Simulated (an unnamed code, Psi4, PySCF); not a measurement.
# What CCSD(T) cost for C4H8O2

C4H8O2 (SMILES C1COCCO1) has 14 atoms, and is taken here as neutral and with spin multiplicity 1. A run at the CCSD(T)/def2-TZVPP level (298 basis functions) needed 4.7 s in the unnamed code, on one NVIDIA H100 GPU and 2 threads of an AMD EPYC 7R13 (Zen 3).

Neighbour distances: C–O 1.42 Å, C–C 1.51 Å, C–H 1.09 to 1.10 Å. Single points, run with the unnamed code. Each one ran with one NVIDIA H100 GPU and 2 threads of an AMD EPYC 7R13 (Zen 3).

| Method | Basis | Energy (hartree) | Correlation energy (hartree) | HOMO–LUMO gap (eV) | Wall time | Notes |
| --- | --- | --- | --- | --- | --- | --- |
| LDA | def2-TZVPP (298 functions) | −305.23650 | – | 6.03 | 2.1 s |  |
| BLYP-D4 | def2-TZVPP (298 functions) | −307.68341 | – | 6.00 | 2.0 s |  |
| B97M-V | def2-TZVPP (298 functions) | −307.72950 | – | 6.70 | 3.4 s |  |
| r²SCAN-D4 | def2-TZVPP (298 functions) | −307.60449 | – | 7.14 | 2.7 s | also forces |
| HSE06-D4 | def2-TZVPP (298 functions) | −307.41523 | – | 7.67 | 2.2 s |  |
| PBE0-D4 | def2-TZVPP (298 functions) | −307.43209 | – | 8.45 | 2.0 s |  |
| r²SCAN0-D4 | def2-TZVPP (298 functions) | −307.56928 | – | 9.17 | 2.3 s |  |
| PBE-QIDH | def2-TZVPP (298 functions) | −307.38076 | – | – | 2.6 s | 6 frozen orbitals |
| MP2 | def2-QZVPP (582 functions) | −307.17990 | −1.22566 | – | 4.6 s | 6 frozen orbitals |
| RPA@PBE | def2-TZVPP (298 functions) | −307.71069 | −1.83676 | – | 3.3 s | 6 frozen orbitals |
| CCSD(T) | def2-TZVPP (298 functions) | −307.17254 | −1.23251 | – | 4.7 s | 6 frozen orbitals |

No ratio to LDA/def2-TZVPP is drawn for the higher levels, because of different settings or a GPU on a shared host.

Another geometry was used too. Neighbour distances: C–O 1.41 Å, C–C 1.51 Å, C–H 1.09 to 1.10 Å. Single points, computed with Psi4 1.11. Settings: 6-31G* (100 functions).

| Method | Energy (hartree) | Correlation energy (hartree) | HOMO–LUMO gap (eV) | Hardware | Notes |
| --- | --- | --- | --- | --- | --- |
| PBE | −307.27604 | – | 6.93 | 1 thread, Intel Xeon Platinum 8259CL (Cascade Lake) | also forces |
| M06-L | −307.60370 | – | 7.69 | 1 thread, Intel Xeon Platinum 8259CL (Cascade Lake) |  |
| HF | −305.82233 | – | 17.33 | 1 thread, Intel Xeon at 2.5 GHz (Skylake/Cascade Lake) | also forces |
| ωB97X-V | −307.56445 | – | 14.36 | 1 thread, Intel Xeon Platinum 8259CL (Cascade Lake) |  |
| B2PLYP | −307.31877 | – | – | 1 thread, Intel Xeon 6975P-C (Granite Rapids) | 6 frozen orbitals; density fitting for correlation |
| MP2 | −306.68096 | −0.85863 | – | 1 thread, Intel Xeon at 2.5 GHz (Skylake/Cascade Lake) | 6 frozen orbitals |

Neighbour distances: C–O 1.41 Å, C–C 1.51 Å, C–H 1.09 to 1.10 Å. NMR calculations, computed with PySCF 2.14.0 (with in-house routines). Settings: pcSseg-2 (328 functions); density fitting. Each run used 2 threads of an AMD EPYC 7R43 (Zen 3).

| Method | Mean C shielding (ppm) | Mean H shielding (ppm) | HOMO–LUMO gap (eV) |
| --- | --- | --- | --- |
| KT3 | 110.8 | 27.95 | 5.60 |
| ωB97X-D | 114.3 | 28.08 | 11.39 |

The CCSD(T)/def2-TZVPP run was launched with `dft run in.yaml --threads 2 --pin off --events-out ev --progress --plain --max-ram 22528MiB --backend cuda --devices 0, --max-vram 18GiB`.

Each time is the wall time of a single run on a shared host, where other jobs can slow it. Other jobs may have used the GPU too. The unnamed code was a development build of December 2026, and later builds may differ in speed. Unless noted, its times include a search for a lower state from other starts. Results belong to these settings; their convergence is not shown here.
